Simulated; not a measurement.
# CH4BClS at 9 levels of theory: results, times and hardware

CH4BClS (SMILES CSBCl) has 8 atoms, and is taken here as neutral and with spin multiplicity 1. A run at the CCSD(T)/cc-pVDZ level (84 basis functions) took 19 s, on 1 thread of an Arm Neoverse V1. Every run below took under five minutes.

Neighbour distances include: C–S 1.81 Å, B–Cl 1.75 Å, B–S 1.77 Å, C–H 1.09 Å. Single points, run with an electronic-structure code. Settings: cc-pVDZ (84 functions). Each one ran with 1 thread of an Arm Neoverse V1.

| Method | Energy (hartree) | Correlation energy (hartree) | HOMO–LUMO gap (eV) | Wall time | Notes |
| --- | --- | --- | --- | --- | --- |
| PBE | −923.36002 | – | 4.68 | 6.9 s |  |
| SVWN5 | −920.29532 | – | 4.58 | 4.8 s |  |
| r²SCAN | −923.72457 | – | 5.22 | 15 s |  |
| HF | −921.98466 | – | 13.03 | 3.3 s |  |
| B3LYP | −923.85783 | – | 6.34 | 9.0 s |  |
| PBE0 | −923.45013 | – | 6.76 | 9.3 s |  |
| ωB97M-V | −923.73736 | – | 10.94 | 75 s |  |
| MP2 | −922.48217 | −0.49751 | – | 3.6 s | 12 frozen orbitals |
| CCSD(T) | −922.54720 | −0.56253 | – | 19 s | 12 frozen orbitals |

On like hardware and at like settings, r²SCAN took about 2.1 times as long as PBE, ωB97M-V about 11 times and MP2 about 0.52 times. A ratio under one can come from fewer iterations or a quieter host. No ratio to PBE is drawn for CCSD(T), since the runs differ in settings. MP2 gives 88 % of the correlation energy of CCSD(T).

The CCSD(T) run was launched with `dft run input.yaml --threads 1 --pin off --max-ram 2610MiB --events-out events.jsonl --progress --plain --runs-dir runs`.

Times are wall-clock times, each measured once on a shared host, where other jobs can slow it. The program was a development build of December 2026, and later builds may differ in speed. Unless noted, its times include a search for a lower state from other starts. Results belong to these settings; their convergence is not shown here.
